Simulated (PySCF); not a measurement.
# What KT3 and PBE0 cost for C5H11NO

C5H11NO (SMILES CCCNC(C)=O) has 18 atoms, and is taken here as neutral and with spin multiplicity 1. An NMR calculation at the PBE0/pcSseg-2 level (406 basis functions) needed 2.9 min in PySCF, on 2 threads of an Intel Xeon at 2.5 GHz.

Neighbour distances include: C–O 1.21 Å, C–N 1.36 to 1.44 Å, C–C 1.51 to 1.52 Å, N–H 1.01 Å. NMR calculations, run with PySCF 2.14.0 (with in-house routines). Settings: pcSseg-2 (406 functions); density fitting. Each run used 2 threads of an Intel Xeon at 2.5 GHz.
- KT3: 3.5 min; mean C shielding 128.7 ppm, mean H shielding 29.55 ppm, HOMO–LUMO gap 5.15 eV
- B97-2: 2.7 min; mean C shielding 129.0 ppm, mean H shielding 29.59 ppm, HOMO–LUMO gap 7.23 eV
- PBE0 (also field gradients): 2.9 min; mean C shielding 129.2 ppm, mean H shielding 29.48 ppm, HOMO–LUMO gap 7.49 eV
- ωB97X-D: 3.4 min; mean C shielding 128.8 ppm, mean H shielding 29.61 ppm, HOMO–LUMO gap 11.08 eV

On like hardware and at like settings, ωB97X-D took about as long as KT3. No ratio to KT3 is drawn for PBE0, since the runs differ in settings.

Each time is the wall time of a single run on a host shared with other jobs, which makes it rough. Results belong to these settings; their convergence is not shown here.
